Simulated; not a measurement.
# C9H8O3Ru: results and run times by method

C9H8O3Ru has 21 atoms, and is taken here with a charge of +1 and with spin multiplicity 2. A run at the PBE0-D4/def2-TZVP level (460 basis functions) needed 58 s, on 4 threads of an Arm Neoverse V1. Every run below took under a minute.

Neighbour distances: Ru–C 1.86 to 2.35 Å, C–O 1.17 to 1.21 Å, C–C 1.43 to 1.50 Å, C–H 1.10 to 1.13 Å. Single points, computed with an electronic-structure code. Settings: def2-TZVP (460 functions); unrestricted; no search from other starts; core potential. Each run used 4 threads of an Arm Neoverse V1.

| Method | Energy (hartree) | Wall time | Notes |
| --- | --- | --- | --- |
| PBE-D4 | −667.80145 | 25 s | started from an earlier run |
| r²SCAN-D4 | −668.15498 | 51 s | started from an earlier run |
| PBE0-D4 | −667.73786 | 58 s |  |

No ratio to PBE-D4 is drawn for r²SCAN-D4 or PBE0-D4, because of different settings or a start from an earlier run.

The PBE0-D4 run was launched with `dft run in.yaml --threads 4 --pin off --events-out ev --progress --plain --max-ram 6963MiB`.

Times are wall-clock times, each measured once on a host shared with other jobs, which makes it rough. The program was a development build of December 2026, and later builds may differ in speed. Results belong to these settings; their convergence is not shown here.
